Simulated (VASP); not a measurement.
# KNi at 2 levels of theory: results, times and hardware

The system is a crystal of composition KNi. A relaxation of cell and atoms at the r²SCAN level (2 atoms, 7×7×8 k mesh) took 20 min in VASP, with 1 MPI rank on an Intel Xeon 6975P-C (Granite Rapids).

Starting cell: 2 atoms, space group P4/mmm, edges of 3.660, 3.660 and 3.479 Å, angles of 90°, 23.31 Å³ per atom. Relaxations of cell and atoms, computed with VASP 6.6.1. Further output: populations. Settings: plane waves to 600 eV with PAW (K_sv, Ni); a 7×7×8 k mesh; spin-polarised.
- PBE: 29 min with 1 MPI rank on an AMD EPYC 7R13 (Zen 3); relaxed volume 25.48 Å³/atom, no gap, net moment 0.00 μB
- r²SCAN: 20 min with 1 MPI rank on an Intel Xeon 6975P-C (Granite Rapids); relaxed volume 28.24 Å³/atom, no gap, net moment 0.95 μB

No cost ratio is given, since the runs differ in hardware and settings. The cell relaxes to 28.24 Å³ per atom with r²SCAN, against 25.48 with PBE.

The r²SCAN run was launched with `mpirun -np 1 vasp_std > vasp.out`.

Times are wall-clock times, each measured once on a shared host, where other jobs can slow it. The results hold for the settings shown, and need not be converged.
